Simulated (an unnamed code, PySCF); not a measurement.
# Timings for AlSiH3OF2: PBE, CCSD(T) and more

AlSiH3OF2 has 8 atoms, and is taken here as neutral and with spin multiplicity 1. A run at the CCSD(T)/def2-TZVPP level (219 basis functions) finished in 2.0 min in the unnamed code, on 4 threads of an Arm Neoverse N1, building on an earlier run.

Neighbour distances: Al–F 1.65 Å, Si–O 1.65 Å, Al–O 1.67 Å, Si–H 1.49 Å. Single points, run with the unnamed code. Settings: no search from other starts. Each run used 4 threads of an Arm Neoverse N1.

| Method | Basis | Energy (hartree) | Correlation energy (hartree) | HOMO–LUMO gap (eV) | Dipole (D) | Wall time | Notes |
| --- | --- | --- | --- | --- | --- | --- | --- |
| PBE-D4 | def2-TZVP (185 functions) | −808.47090 | – | 5.51 | – | 1.9 s | started from an earlier run |
| revPBE-D4 | def2-TZVP (185 functions) | −808.82626 | – | 5.62 | – | 2.0 s | started from an earlier run |
| B97M-V | def2-TZVP (185 functions) | −808.80282 | – | 6.05 | – | 8.0 s | started from an earlier run |
| r²SCAN-D4 | def2-TZVP (185 functions) | −808.86483 | – | 6.36 | 1.32 | 4.7 s | started from an earlier run; also forces |
| HF | STO-3G (36 functions) | −796.41995 | – | 18.25 | – | 0.15 s |  |
| B3LYP-D4 | def2-TZVP (185 functions) | −809.09160 | – | 7.31 | – | 2.7 s | started from an earlier run |
| LC-ωPBE | def2-TZVP (185 functions) | −808.70661 | – | 12.89 | – | 2.6 s | started from an earlier run |
| PBE0-D4 | def2-TZVP (185 functions) | −808.52329 | – | 7.86 | – | 2.8 s | started from an earlier run |
| PBE-QIDH | def2-TZVP (185 functions) | −808.31945 | – | – | – | 4.9 s | 13 frozen orbitals; started from an earlier run |
| MP2 | def2-TZVP (185 functions) | −807.67539 | −0.92072 | – | – | 2.4 s | 13 frozen orbitals; started from an earlier run |
| RPA@PBE | def2-TZVP (185 functions) | −808.12130 | −1.43405 | – | – | 4.6 s | 13 frozen orbitals; started from an earlier run |
| CCSD(T) | def2-TZVPP (219 functions) | −807.73499 | −0.97959 | – | – | 2.0 min | 13 frozen orbitals; started from an earlier run |

No ratio to PBE-D4/def2-TZVP is drawn for the higher levels, because of different settings or a start from an earlier run.

Another geometry was used too. Neighbour distances: Al–F 1.63 Å, Si–O 1.63 Å, Al–O 1.66 Å, Si–H 1.49 Å. Single points, run with PySCF 2.14.0.

| Method | Basis | Energy (hartree) | Correlation energy (hartree) | HOMO–LUMO gap (eV) | Dipole (D) | Notes |
| --- | --- | --- | --- | --- | --- | --- |
| HF | def2-SVP (93 functions) | −806.20576 | – | 14.63 | 1.52 | also forces |
| PBE0 | def2-SVP (93 functions) | −807.97400 | – | 8.08 | 1.32 | also forces |
| MP2 | 3-21G (59 functions) | −802.68571 | −0.43306 | – | – | 13 frozen orbitals; also forces |
| G₀W₀@TPSSh | def2-SVP (93 functions) | – | – | 12.40 | – |  |
| CCSD(T) | 6-31G* (84 functions) | −807.23872 | −0.68048 | – | – | 13 frozen orbitals |

The GW gap is that between quasiparticle levels.

Neighbour distances at the start: Al–F 1.69 Å, Si–O 1.68 Å, Al–O 1.78 Å, Si–H 1.46 Å. Geometry optimisations, run with the unnamed code.

| Method | Basis | Energy (hartree) | Dipole (D) | Wall time | Hardware |
| --- | --- | --- | --- | --- | --- |
| PBE | 6-31G* (89 functions) | −808.25913 | 1.20 | 60 s | 1 thread, Arm Neoverse V1 |
| r²SCAN-D4 | STO-3G (36 functions) | −798.42558 | 0.32 | 34 s | 1 thread, Arm Neoverse V2 |
| B3LYP-D4 | 6-31G* (89 functions) | −808.88322 | 1.33 | 1.7 min | 1 thread, Arm Neoverse V1 |

No ratio to PBE/6-31G* is drawn for r²SCAN-D4/STO-3G or B3LYP-D4/6-31G*, because of different hardware or settings or possibly different numbers of steps.

The CCSD(T)/def2-TZVPP run was launched with `dft run in.yaml --threads 4 --pin off --events-out ev --progress --plain --max-ram 3916MiB`.

Each time is the wall time of a single run on a shared host, where other jobs can slow it. The times of the unnamed code are those of a development build of December 2026. Unless noted, its times include a search for a lower state from other starts. The results hold for the settings shown, and need not be converged.
